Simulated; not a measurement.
# The cost of calculations on C4H3BCl2

C4H3BCl2 (SMILES ClB1C=CC=C1Cl) has 10 atoms, and is taken here as neutral and with spin multiplicity 1. A run at the CCSD(T)/def2-SVP level (121 basis functions) finished in 10 s, on 2 threads of an Intel Xeon 6975P-C (Granite Rapids). Every run below took under a minute.

Neighbour distances include: C–Cl 1.71 Å, B–Cl 1.73 Å, C–C 1.34 to 1.50 Å, B–C 1.56 to 1.59 Å. Single points, computed with an electronic-structure code. Hardware for each run: 2 threads of an Intel Xeon 6975P-C (Granite Rapids).

| Method | Basis | Energy (hartree) | Correlation energy (hartree) | Wall time | Notes |
| --- | --- | --- | --- | --- | --- |
| MP2 | def2-TZVPP (281 functions) | −1098.07349 | −1.08462 | 8.1 s | 15 frozen orbitals |
| CCSD(T) | def2-SVP (121 functions) | −1097.42228 | −0.94225 | 10 s | 15 frozen orbitals |

No ratio is drawn from the two times, since the runs differ in settings.

Another geometry was used too. Neighbour distances include: C–Cl 1.71 Å, B–Cl 1.67 Å, C–C 1.34 to 1.47 Å, B–C 1.57 to 1.60 Å. Single point, computed with an electronic-structure code. Settings: def2-SVP (121 functions); no search from other starts. r²SCAN-D4 took 1.4 s on 2 threads of an Intel Xeon 6975P-C (Granite Rapids). Result: energy −1098.89036 hartree, HOMO–LUMO gap 1.84 eV.

The CCSD(T)/def2-SVP run was launched with `dft run input.yaml --threads 2 --pin off --max-ram 5220MiB --events-out events.jsonl --progress --plain --runs-dir runs`.

Each time is the wall time of a single run on a host shared with other jobs, which makes it rough. The program was a development build of December 2026, and later builds may differ in speed. Unless noted, its times include a search for a lower state from other starts. The results hold for the settings shown, and need not be converged.
